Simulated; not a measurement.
# Timings for CH3AlFSi: r²SCAN, CCSD(T) and more

CH3AlFSi (SMILES C[Si][Al][F]) has 7 atoms, and is taken here as neutral and with spin multiplicity 2. A run at the CCSD(T)/def2-SVP level (79 basis functions) finished in 18 s, on 1 thread of an Intel Xeon Platinum 8259CL (Cascade Lake). Every run below took under a minute.

Neighbour distances: Al–Si 2.41 Å, Al–F 1.67 Å, Si–C 1.93 Å, C–H 1.10 Å. Single points, run with an electronic-structure code. Settings: unrestricted. Hardware for each run: 1 thread of an Intel Xeon Platinum 8259CL (Cascade Lake).
- PBE0 (def2-TZVPD, 190 functions; also forces): 25 s; energy −671.37754 hartree, dipole 2.08 D
- MP2 (def2-TZVPP, 188 functions; 12 frozen orbitals): 38 s; energy −670.56159 hartree, correlation energy −0.57220 hartree
- CCSD(T) (def2-SVP, 79 functions; 12 frozen orbitals): 18 s; energy −670.13870 hartree, correlation energy −0.50924 hartree

No ratio to PBE0/def2-TZVPD is drawn for MP2/def2-TZVPP or CCSD(T)/def2-SVP, since the runs differ in settings. ⟨S²⟩ of the unrestricted determinant reaches 1.34, against 0.75 for a pure spin state. The T1 diagnostic reaches 0.060, so coupled cluster is less dependable here than usual.

Another geometry was used too. Neighbour distances: Al–Si 2.36 Å, Al–F 1.68 Å, Si–C 1.95 Å, C–H 1.09 Å. Single point, run with an electronic-structure code. Settings: def2-SVP (79 functions); unrestricted; no search from other starts. r²SCAN-D4 took 4.5 s on 1 thread of an Intel Xeon Platinum 8259CL (Cascade Lake). Result: energy −671.27390 hartree.

The CCSD(T)/def2-SVP run was launched with `dft run input.yaml --threads 1 --pin off --max-ram 2610MiB --events-out events.jsonl --progress --plain --runs-dir runs`.

Each time is the wall time of a single run on a shared host, where other jobs can slow it. The program was a development build of December 2026, and later builds may differ in speed. Unless noted, its times include a search for a lower state from other starts. Results belong to these settings; their convergence is not shown here.
